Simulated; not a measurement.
# InN2H2F: results and run times by method

InN2H2F has 6 atoms, and is taken here as neutral and with spin multiplicity 1. A run at the r²SCAN-D4/def2-SVP level (78 basis functions) took 1.2 s, on 1 thread of an Intel Xeon 6975P-C (Granite Rapids). Every run below took under ten seconds.

Neighbour distances: In–F 2.05 Å, N–N 1.09 Å. No bond of normal length joins InF, N2, H and H, which come within 0.80 Å. Single points, run with an electronic-structure code. Each one ran with 1 thread of an Intel Xeon 6975P-C (Granite Rapids).

| Method | Basis | Energy (hartree) | HOMO–LUMO gap (eV) | Wall time | Notes |
| --- | --- | --- | --- | --- | --- |
| r²SCAN-D4 | def2-SVP (78 functions) | −400.51638 | 3.85 | 1.2 s | no search from other starts; core potential |
| HF | STO-3G (44 functions) | −5889.47116 | – | 0.66 s |  |

No cost ratio is given, since the runs differ in settings.

The r²SCAN-D4/def2-SVP run was launched with `dft run input.yaml --threads 1 --pin off --max-ram 2610MiB --events-out events.jsonl --progress --plain --runs-dir runs`.

Times are wall-clock times, each measured once on a host shared with other jobs, which makes it rough. The program was a development build of December 2026, and later builds may differ in speed. Unless noted, its times include a search for a lower state from other starts. Results belong to these settings; their convergence is not shown here.
